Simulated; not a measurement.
# What PBE and RPA@PBE cost for Au3Br2

Au3Br2 has 5 atoms, and is taken here as neutral and with spin multiplicity 2. A run at the RPA@PBE/def2-TZVP level (216 basis functions) took 16 s, on 4 threads of an Arm Neoverse V2, building on an earlier run. Every run below took under a minute.

Neighbour distances: Au–Au 2.51 to 2.85 Å, Au–Br 2.37 to 2.51 Å. Single points, run with an electronic-structure code. Settings: def2-TZVP (216 functions); unrestricted; no search from other starts; core potential; started from an earlier run. Each run used 4 threads of an Arm Neoverse V2.

| Method | Energy (hartree) | Correlation energy (hartree) | Dipole (D) | Wall time | Notes |
| --- | --- | --- | --- | --- | --- |
| PBE-D4 | −5555.01362 | – | 1.82 | 9.0 s | also forces |
| revPBE-D4 | −5555.47704 | – | – | 8.5 s |  |
| B97M-V | −5554.67505 | – | – | 26 s |  |
| r²SCAN-D4 | −5555.79657 | – | – | 18 s |  |
| PBE0-D4 | −5555.03010 | – | – | 15 s |  |
| PBE-QIDH | −5553.82722 | – | – | 21 s | 18 frozen orbitals |
| MP2 | −5551.14094 | −1.82482 | – | 11 s | 18 frozen orbitals |
| RPA@PBE | −5551.64674 | −2.48876 | – | 16 s | 18 frozen orbitals |

No ratio to PBE-D4 is drawn for the higher levels, since the runs differ in settings.

The RPA@PBE run was launched with `dft run in.yaml --threads 4 --pin off --events-out ev --progress --plain --max-ram 4787MiB`.

Each time is the wall time of a single run on a shared host, where other jobs can slow it. The times of the program are those of a development build of December 2026. Results belong to these settings; their convergence is not shown here.
